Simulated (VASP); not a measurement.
# The cost of calculations on ThGe

The system is a crystal of composition ThGe. A run at the HSE06 level (2 atoms, 6×6×6 k mesh) took 60 min in VASP, with 1 MPI rank on an Intel Xeon.

Cell: 2 atoms, space group Pm-3m, edges of 3.683 Å, angles of 90°, 24.99 Å³ per atom. Single points, run with VASP 6.6.1. Settings: no spin polarisation.

| Method | Basis | k mesh | Gap (eV) | Pressure (GPa) | Wall time | Hardware |
| --- | --- | --- | --- | --- | --- | --- |
| PBE | PAW (Ge_d, Th), 500 eV | 10×10×10 | none | 0.1 | 52 s | 1 MPI rank, Intel Xeon |
| r²SCAN | PAW (Ge_d, Th), 800 eV | 10×10×10 | none | −0.3 | 5.4 min | 1 MPI rank, AMD EPYC (Zen 5) |
| HSE06 | PAW (Ge_d, Th), 410 eV | 6×6×6 | none | −0.8 | 60 min | 1 MPI rank, Intel Xeon |

No ratio to PBE is drawn for r²SCAN or HSE06, since the runs differ in hardware or settings. The times of r²SCAN and HSE06 include a first step with PBE, which took 67 s and 9.9 s.

Each step of the HSE06 run was launched with `mpirun -np 1 vasp_std > vasp.out`.

Each time is the wall time of a single run on a shared host, where other jobs can slow it. Results belong to these settings; their convergence is not shown here.
